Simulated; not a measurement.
# How long does PBE0 take for Zn2O2?

Zn2O2 has 4 atoms, and is taken here with a charge of −1 and with spin multiplicity 2. A run at the PBE0-D4/def2-SVPD level (114 basis functions) finished in 2.6 s, on 4 threads of an Intel Xeon Platinum 8488C (Sapphire Rapids). Every run below took under a minute.

Neighbour distances: Zn–Zn 2.42 Å, Zn–O 1.90 Å. Single points, computed with an electronic-structure code. Settings: unrestricted. Each run used 4 threads of an Intel Xeon Platinum 8488C (Sapphire Rapids).

| Method | Basis | Energy (hartree) | Wall time | Notes |
| --- | --- | --- | --- | --- |
| LDA | def2-TZVPPD | −3702.50340 | 9.2 s |  |
| PBE-D4 | def2-TZVPPD | −3708.65167 | 19 s |  |
| r²SCAN-D4 | def2-TZVPPD | −3709.22970 | 40 s |  |
| B3LYP-D4 | def2-TZVPPD | −3709.42399 | 5.7 s |  |
| PBE0-D4 | def2-SVPD (114 functions) | −3707.99595 | 2.6 s |  |
| ωB97M-V | def2-TZVPPD | −3709.07621 | 36 s |  |
| B2PLYP | def2-TZVPPD | −3708.67546 | 11 s | 20 frozen orbitals |

No ratio to PBE-D4/def2-TZVPPD is drawn for the higher levels, because of different settings or searches for a lower state.

The PBE0-D4/def2-SVPD run was launched with `dft run input.yaml --threads 4 --pin off --max-ram 10240MiB --backend cpu --events-out ev --progress --plain --runs-dir out`.

Each time is the wall time of a single run on a host shared with other jobs, which makes it rough. The program was a development build of December 2026, and later builds may differ in speed. Unless noted, its times include a search for a lower state from other starts. The results hold for the settings shown, and need not be converged.
